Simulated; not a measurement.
# Timings for Pd2Cu: PBE, PBE0 and more

Pd2Cu has 3 atoms, and is taken here with a charge of +1 and with spin multiplicity 1. A run at the PBE0-D4/def2-TZVP level (125 basis functions) finished in 12 s, on 2 threads of an Arm Neoverse V1. Every run below took under a minute.

Neighbour distances: Pd–Pd 2.52 Å, Pd–Cu 2.44 Å. Single points, computed with an electronic-structure code. Settings: def2-TZVP (125 functions); core potential. Hardware for each run: 2 threads of an Arm Neoverse V1.
- PBE-D4 (no search from other starts; started from an earlier run): 7.5 s; energy −1895.87140 hartree
- r²SCAN-D4 (no search from other starts; started from an earlier run): 8.5 s; energy −1896.13019 hartree
- PBE0-D4: 12 s; energy −1895.78307 hartree, HOMO–LUMO gap 1.71 eV

No ratio to PBE-D4 is drawn for r²SCAN-D4 or PBE0-D4, because of different settings or a start from an earlier run.

The PBE0-D4 run was launched with `dft run in.yaml --threads 2 --pin off --events-out ev --progress --plain --max-ram 4352MiB`.

Times are wall-clock times, each measured once on a host shared with other jobs, which makes it rough. The times of the program are those of a development build of December 2026. Unless noted, its times include a search for a lower state from other starts. The results hold for the settings shown, and need not be converged.
